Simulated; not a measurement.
# CH2FO at 2 levels of theory: results, times and hardware

CH2FO (SMILES C#[O+].F) has 5 atoms, and is taken here with a charge of +1 and with spin multiplicity 1. A run at the r²SCAN-D4/def2-SVP level (52 basis functions) finished in 1.9 s, on 1 thread of an Intel Xeon at 2.5 GHz (Skylake/Cascade Lake). Every run below took under ten seconds.

Neighbour distances: C–O 1.10 Å, F–H 0.95 Å, C–H 1.09 Å. No bond of normal length joins CHO and HF, which come within 2.05 Å. Single points, computed with an electronic-structure code. Each run used 1 thread of an Intel Xeon at 2.5 GHz (Skylake/Cascade Lake).

| Method | Basis | Energy (hartree) | Wall time | Notes |
| --- | --- | --- | --- | --- |
| r²SCAN-D4 | def2-SVP (52 functions) | −213.73619 | 1.9 s | no search from other starts |
| HF | STO-3G (17 functions) | −210.09825 | 0.37 s |  |

No ratio is drawn from the two times, since the runs differ in settings.

The r²SCAN-D4/def2-SVP run was launched with `dft run input.yaml --threads 1 --pin off --max-ram 2610MiB --events-out events.jsonl --progress --plain --runs-dir runs`.

Each time is the wall time of a single run on a shared host, where other jobs can slow it. The program was a development build of December 2026, and later builds may differ in speed. Unless noted, its times include a search for a lower state from other starts. Results belong to these settings; their convergence is not shown here.
